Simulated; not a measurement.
How long does CCSD(T) take for Si4NH14OCl?

Si4NH14OCl has 21 atoms, and is taken here as neutral and with spin multiplicity 1. A run at the CCSD(T)/def2-TZVPP level (468 basis functions) took 48 s, on one NVIDIA H100 GPU and 4 threads of an AMD EPYC 7R13 (Zen 3).

Neighbour distances include: Si–Cl 2.18 Å, Si–Si 2.33 Å, Si–O 1.66 Å, Si–H 1.48 to 1.49 Å. No bond of normal length joins Si3H7Cl, SiH4O and NH3, which come within 2.05 Å. The geometry need not be a minimum. Single points, run with an electronic-structure code.

Method     Basis                       Energy (hartree)  Correlation energy (hartree)  HOMO–LUMO gap (eV)  Wall time  Hardware                                            Notes
BLYP-D4    def2-TZVPP (468 functions)  −1756.72355       –                             –                   7.0 s      1 × NVIDIA H100 + 4 threads, AMD EPYC 7R13 (Zen 3)
PBE-D4     def2-TZVPP (468 functions)  −1755.81730       –                             –                   8.6 s      1 × NVIDIA H100 + 4 threads, AMD EPYC 7R13 (Zen 3)
B97M-V     def2-TZVPP (468 functions)  −1756.31736       –                             –                   9.6 s      1 × NVIDIA H100 + 4 threads, AMD EPYC 7R13 (Zen 3)
r²SCAN-D4  def2-TZVPP (468 functions)  −1756.55719       –                             –                   9.1 s      1 × NVIDIA H100 + 4 threads, AMD EPYC 7R13 (Zen 3)
HF         STO-3G (69 functions)       −1732.76644       –                             –                   0.71 s     4 threads, AMD EPYC 7R13 (Zen 3)
B3LYP-D4   def2-TZVPP (468 functions)  −1756.90848       –                             –                   10 s       1 × NVIDIA H100 + 4 threads, AMD EPYC 7R13 (Zen 3)
PBE0-D4    def2-TZVPP (468 functions)  −1755.98362       –                             6.75                14 s       1 × NVIDIA H100 + 4 threads, AMD EPYC 7R13 (Zen 3)
ωB97M-V    def2-TZVPP (468 functions)  −1756.57138       –                             –                   13 s       1 × NVIDIA H100 + 4 threads, AMD EPYC 7R13 (Zen 3)
PBE-QIDH   def2-TZVPP (468 functions)  −1755.53007       –                             –                   12 s       1 × NVIDIA H100 + 4 threads, AMD EPYC 7R13 (Zen 3)  27 frozen orbitals
MP2        def2-QZVPP (884 functions)  −1754.24055       −1.29652                      –                   12 s       1 × NVIDIA H100 + 4 threads, AMD EPYC 7R13 (Zen 3)  27 frozen orbitals
RPA@PBE    def2-TZVPP (468 functions)  −1754.91306       −2.13225                      –                   12 s       1 × NVIDIA H100 + 4 threads, AMD EPYC 7R13 (Zen 3)  27 frozen orbitals
CCSD(T)    def2-TZVPP (468 functions)  −1754.24688       −1.35791                      –                   48 s       1 × NVIDIA H100 + 4 threads, AMD EPYC 7R13 (Zen 3)  27 frozen orbitals

No ratio to PBE-D4/def2-TZVPP is drawn for the higher levels, because of different settings or a GPU on a shared host.

The CCSD(T)/def2-TZVPP run was launched with:
    dft run in.yaml --threads 4 --pin off --events-out ev --progress --plain --max-ram 66560MiB --backend cuda --devices 0, --max-vram 37GiB

Times are wall-clock times, each measured once on a shared host, where other jobs can slow it. Other jobs may have used the GPU too. The program was a development build of December 2026, and later builds may differ in speed. Unless noted, its times include a search for a lower state from other starts. The results hold for the settings shown, and need not be converged.
